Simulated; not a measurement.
# What PBE and CCSD(T) cost for SiH4OCl2

SiH4OCl2 has 8 atoms, and is taken here as neutral and with spin multiplicity 1. A run at the CCSD(T)/def2-TZVPP level (213 basis functions) needed 52 s, on 4 threads of an Arm Neoverse V2. Every run below took under a minute.

Neighbour distances: Si–Cl 2.06 to 2.07 Å, Si–O 1.83 Å, Si–H 1.48 to 1.68 Å, O–H 0.97 to 1.16 Å. The geometry comes from a search for a transition state. Single points, computed with an electronic-structure code. Hardware for each run: 4 threads of an Arm Neoverse V2.

| Method | Basis | Energy (hartree) | Correlation energy (hartree) | HOMO–LUMO gap (eV) | Wall time | Notes |
| --- | --- | --- | --- | --- | --- | --- |
| LDA | def2-TZVPP (213 functions) | −1282.95245 | – | – | 0.90 s |  |
| PBE-D4 | def2-TZVPP (213 functions) | −1287.03951 | – | – | 1.4 s |  |
| B97M-V | def2-TZVPP (213 functions) | −1287.30218 | – | – | 6.0 s |  |
| r²SCAN-D4 | def2-TZVPP (213 functions) | −1287.52006 | – | – | 3.1 s |  |
| HF | STO-3G (36 functions) | −1270.88038 | – | – | 0.10 s |  |
| B3LYP-D4 | def2-TZVPP (213 functions) | −1287.70010 | – | – | 2.0 s |  |
| PBE0-D4 | def2-TZVPP (213 functions) | −1287.13905 | – | 7.94 | 2.3 s |  |
| ωB97M-V | def2-TZVPP (213 functions) | −1287.54146 | – | – | 6.5 s |  |
| B2PLYP | def2-TZVPP (213 functions) | −1287.20413 | – | – | 3.5 s | 16 frozen orbitals |
| MP2 | def2-QZVPP (387 functions) | −1286.11650 | −0.86336 | – | 11 s | 16 frozen orbitals |
| RPA@PBE | def2-TZVPP (213 functions) | −1286.44902 | −1.29141 | – | 3.2 s | 16 frozen orbitals |
| CCSD(T) | def2-TZVPP (213 functions) | −1286.08419 | −0.86969 | – | 52 s | 16 frozen orbitals |

With matching settings and hardware, B2PLYP/def2-TZVPP took about 2.4 times as long as PBE-D4/def2-TZVPP, RPA@PBE/def2-TZVPP about 2.2 times and CCSD(T)/def2-TZVPP about 36 times. No ratio to PBE-D4/def2-TZVPP is drawn for MP2/def2-QZVPP, since the runs differ in settings.

The CCSD(T)/def2-TZVPP run was launched with `dft run in.yaml --threads 4 --pin off --events-out ev --progress --plain --max-ram 9574MiB`.

Times are wall-clock times, each measured once on a host shared with other jobs, which makes it rough. The program was a development build of December 2026, and later builds may differ in speed. Unless noted, its times include a search for a lower state from other starts. The results hold for the settings shown, and need not be converged.
